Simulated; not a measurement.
# How long does HSE06 take for Si32Cl?

The system is a supercell of composition Si32Cl with a charge of +1 per cell. A run at the HSE06 level (33 atoms, 1×1×1 shifted k mesh) needed 9.5 s, on 8 threads of an Intel Xeon 6975P-C (Granite Rapids), building on an earlier run. Every run below took under ten seconds.

Cell: 33 atoms, edges of 9.474 Å, angles of 109.5°, 19.84 Å³ per atom. Single points with forces, computed with an electronic-structure code. Settings: a 1×1×1 shifted k mesh; no spin polarisation. Each one ran with 8 threads of an Intel Xeon 6975P-C (Granite Rapids).
- PBE (plane waves to 550 eV with PAW (an earlier set)): 1.9 s; gap 1.50 eV, largest force 0.026 eV/Å
- r²SCAN (plane waves to 500 eV with PAW (an earlier set)): 2.9 s; gap 1.73 eV, largest force 0.310 eV/Å
- HSE06 (plane waves to 420 eV with PAW (an earlier set); started from an earlier run; also populations and analysis of states): 9.5 s; largest force 0.302 eV/Å

No ratio to PBE is drawn for r²SCAN or HSE06, since the runs differ in settings. At one k point in this cell, the results of HSE06 may be off.

The HSE06 run was launched with `dft run input.yaml --threads 8 --pin off --max-ram 18841MiB --backend cpu --events-out ev --progress --plain --runs-dir out`.

Each time is the wall time of a single run on a host shared with other jobs, which makes it rough. The program was a development build of December 2026, and later builds may differ in speed. Gaps lie between the cell's highest filled and lowest empty level on the k mesh. The 1×1×1 mesh is coarse, and a denser one would cost more. Results belong to these settings; their convergence is not shown here.
